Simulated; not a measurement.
# How long does CCSD(T) take for LiF2?

LiF2 has 3 atoms, and is taken here as neutral and with spin multiplicity 2. A run at the CCSD(T)/def2-TZVPPD level (102 basis functions) finished in 3.2 s, on 4 threads of an Arm Neoverse V2, building on an earlier run.

Neighbour distances: Li–F 1.69 Å. Single points, computed with an electronic-structure code. Settings: unrestricted. Each one ran with 4 threads of an Arm Neoverse V2.
- PBE-D4 (def2-TZVPD, 97 functions; no search from other starts; started from an earlier run): 1.6 s; energy −207.08272 hartree
- r²SCAN-D4 (def2-TZVPD, 97 functions; no search from other starts; started from an earlier run): 2.1 s; energy −207.19533 hartree
- PBE0-D4 (def2-TZVPD, 97 functions): 3.8 s; energy −207.05905 hartree
- CCSD(T) (def2-TZVPPD, 102 functions; 2 frozen orbitals; no search from other starts; started from an earlier run): 3.2 s; energy −206.92728 hartree, correlation energy −0.53727 hartree

No ratio to PBE-D4/def2-TZVPD is drawn for r²SCAN-D4/def2-TZVPD, PBE0-D4/def2-TZVPD or CCSD(T)/def2-TZVPPD, because of different settings or a start from an earlier run.

The CCSD(T)/def2-TZVPPD run was launched with `dft run in.yaml --threads 4 --pin off --events-out ev --progress --plain --max-ram 3916MiB`.

Each time is the wall time of a single run on a host shared with other jobs, which makes it rough. The program was a development build of December 2026, and later builds may differ in speed. Unless noted, its times include a search for a lower state from other starts. The results hold for the settings shown, and need not be converged.
